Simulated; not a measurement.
# C2H8AlClO3Zn2: results and run times by method

C2H8AlClO3Zn2 has 17 atoms, and is taken here as neutral and with spin multiplicity 1. A run at the CCSD(T)/def2-TZVPP level (479 basis functions) finished in 62 s, on one NVIDIA H100 GPU and 4 threads of an AMD EPYC 7R13 (Zen 3).

Neighbour distances include: Zn–Zn 2.81 Å, Zn–Cl 2.13 Å, Zn–Al 2.81 Å, Zn–O 1.76 to 2.31 Å. No bond of normal length joins CH4AlClO3Zn2 and CH4, which come within 2.62 Å. The geometry need not be a minimum. Single points, computed with an electronic-structure code.

| Method | Basis | Energy (hartree) | Correlation energy (hartree) | HOMO–LUMO gap (eV) | Wall time | Hardware | Notes |
| --- | --- | --- | --- | --- | --- | --- | --- |
| BLYP-D4 | def2-TZVPP (479 functions) | −4568.65333 | – | – | 9.0 s | 1 × NVIDIA H100 + 4 threads, AMD EPYC 7R13 (Zen 3) |  |
| PBE-D4 | def2-TZVPP (479 functions) | −4567.33181 | – | – | 9.0 s | 1 × NVIDIA H100 + 4 threads, AMD EPYC 7R13 (Zen 3) |  |
| B97M-V | def2-TZVPP (479 functions) | −4567.57902 | – | – | 10 s | 1 × NVIDIA H100 + 4 threads, AMD EPYC 7R13 (Zen 3) |  |
| r²SCAN-D4 | def2-TZVPP (479 functions) | −4568.30279 | – | – | 6.5 s | 1 × NVIDIA H100 + 4 threads, AMD EPYC 7R13 (Zen 3) |  |
| HF | STO-3G (87 functions) | −4509.37811 | – | – | 3.2 s | 4 threads, AMD EPYC 7R13 (Zen 3) |  |
| B3LYP-D4 | def2-TZVPP (479 functions) | −4568.70074 | – | – | 10 s | 1 × NVIDIA H100 + 4 threads, AMD EPYC 7R13 (Zen 3) |  |
| PBE0-D4 | def2-TZVPP (479 functions) | −4567.43479 | – | 6.20 | 8.5 s | 1 × NVIDIA H100 + 4 threads, AMD EPYC 7R13 (Zen 3) |  |
| ωB97M-V | def2-TZVPP (479 functions) | −4568.19150 | – | – | 10 s | 1 × NVIDIA H100 + 4 threads, AMD EPYC 7R13 (Zen 3) |  |
| PBE-QIDH | def2-TZVPP (479 functions) | −4566.72822 | – | – | 14 s | 1 × NVIDIA H100 + 4 threads, AMD EPYC 7R13 (Zen 3) | 33 frozen orbitals |
| MP2 | def2-QZVPP (865 functions) | −4565.08399 | −2.56012 | – | 14 s | 1 × NVIDIA H100 + 4 threads, AMD EPYC 7R13 (Zen 3) | 33 frozen orbitals |
| RPA@PBE | def2-TZVPP (479 functions) | −4565.66317 | −3.43033 | – | 14 s | 1 × NVIDIA H100 + 4 threads, AMD EPYC 7R13 (Zen 3) | 33 frozen orbitals |
| CCSD(T) | def2-TZVPP (479 functions) | −4564.81171 | −2.40931 | – | 62 s | 1 × NVIDIA H100 + 4 threads, AMD EPYC 7R13 (Zen 3) | 33 frozen orbitals |

No ratio to PBE-D4/def2-TZVPP is drawn for the higher levels, because of different settings or a GPU on a shared host.

The CCSD(T)/def2-TZVPP run was launched with `dft run in.yaml --threads 4 --pin off --events-out ev --progress --plain --max-ram 66560MiB --backend cuda --devices 0, --max-vram 37GiB`.

Times are wall-clock times, each measured once on a shared host, where other jobs can slow it. Other jobs may have used the GPU too. The program was a development build of December 2026, and later builds may differ in speed. Unless noted, its times include a search for a lower state from other starts. Results belong to these settings; their convergence is not shown here.
